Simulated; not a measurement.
# CH2FN at 11 levels of theory: results, times and hardware

CH2FN (SMILES C#N.F) has 5 atoms, and is taken here as neutral and with spin multiplicity 1. A run at the CCSD(T)/def2-TZVPPD level (148 basis functions) needed 8.0 s, on 2 threads of an Intel Xeon Platinum 8375C (Ice Lake).

Neighbour distances: C–N 1.14 Å, F–H 0.93 Å, C–H 1.07 Å. No bond of normal length joins HF and CHN, which come within 1.81 Å. Single points, computed with an electronic-structure code. Each run used 2 threads of an Intel Xeon Platinum 8375C (Ice Lake).

| Method | Basis | Energy (hartree) | Correlation energy (hartree) | HOMO–LUMO gap (eV) | Wall time | Notes |
| --- | --- | --- | --- | --- | --- | --- |
| PBE-D4 | def2-TZVPPD (148 functions) | −193.75813 | – | – | 1.9 s |  |
| revPBE-D4 | def2-TZVPPD (148 functions) | −193.91478 | – | – | 0.65 s |  |
| B97M-V | def2-TZVPPD (148 functions) | −193.91595 | – | – | 2.3 s |  |
| r²SCAN-D4 | def2-TZVPPD (148 functions) | −193.86605 | – | – | 1.1 s |  |
| HF | STO-3G (17 functions) | −190.25080 | – | – | 0.10 s |  |
| B3LYP-D4 | def2-TZVPPD (148 functions) | −193.97410 | – | – | 1.0 s |  |
| HSE06-D4 | def2-TZVPPD (148 functions) | −193.74668 | – | – | 1.0 s |  |
| PBE0-D4 | def2-TZVPPD (148 functions) | −193.75574 | – | 9.84 | 0.85 s |  |
| B2PLYP | def2-TZVPPD (148 functions) | −193.84625 | – | – | 1.6 s | 3 frozen orbitals |
| MP2 | def2-QZVPPD (258 functions) | −193.66154 | −0.66599 | – | 3.6 s | 3 frozen orbitals |
| CCSD(T) | def2-TZVPPD (148 functions) | −193.63879 | −0.65089 | – | 8.0 s | 3 frozen orbitals |

On like hardware and at like settings, HSE06-D4/def2-TZVPPD took about 0.53 times as long as PBE-D4/def2-TZVPPD, B2PLYP/def2-TZVPPD about 0.87 times and CCSD(T)/def2-TZVPPD about 4.2 times. A ratio under one can come from fewer iterations or a quieter host. No ratio to PBE-D4/def2-TZVPPD is drawn for PBE0-D4/def2-TZVPPD or MP2/def2-QZVPPD, because of different settings or a very short run.

The CCSD(T)/def2-TZVPPD run was launched with `dft run in.yaml --threads 2 --pin off --events-out ev --progress --plain --max-ram 5222MiB`.

Times are wall-clock times, each measured once on a host shared with other jobs, which makes it rough. The program was a development build of December 2026, and later builds may differ in speed. Unless noted, its times include a search for a lower state from other starts. Results belong to these settings; their convergence is not shown here.
